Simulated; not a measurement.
# How long does CCSD(T) take for BSe?

BSe has 2 atoms, and is taken here as neutral and with spin multiplicity 2. A run at the CCSD(T)/def2-QZVPP level (146 basis functions) needed 35 s, on 1 thread of an Arm Neoverse V2.

Neighbour distances: B–Se 1.93 Å. Single points, run with an electronic-structure code. Settings: def2-QZVPP (146 functions). Hardware for each run: 1 thread of an Arm Neoverse V2.

| Method | Energy (hartree) | Correlation energy (hartree) | Wall time | Notes |
| --- | --- | --- | --- | --- |
| BLYP | −2426.40937 | – | 6.5 s | unrestricted |
| PBE | −2425.97452 | – | 5.5 s | unrestricted |
| B97M-V | −2425.93616 | – | 21 s | unrestricted |
| r²SCAN | −2426.34331 | – | 7.5 s | unrestricted |
| HF | −2424.50611 | – | 14 s | unrestricted |
| B3LYP | −2426.40775 | – | 5.5 s | unrestricted |
| PBE0 | −2426.04548 | – | 5.5 s | unrestricted |
| ωB97M-V | −2426.21590 | – | 13 s | unrestricted |
| B2PLYP | −2425.93441 | – | 11 s | 15 frozen orbitals; unrestricted |
| CCSD(T) | −2424.77032 | −0.26928 | 35 s | 15 frozen orbitals; restricted open-shell |

No ratio to PBE is drawn for the higher levels, because of different settings or searches for a lower state. ⟨S²⟩ of the unrestricted determinant reaches 0.92, against 0.75 for a pure spin state. The T1 diagnostic reaches 0.045, so coupled cluster is less dependable here than usual.

The CCSD(T) run was launched with `dft run in.yaml --threads 1 --pin off --events-out ev --progress --plain --max-ram 2393MiB`.

Times are wall-clock times, each measured once on a host shared with other jobs, which makes it rough. The times of the program are those of a development build of December 2026. Unless noted, its times include a search for a lower state from other starts. The results hold for the settings shown, and need not be converged.
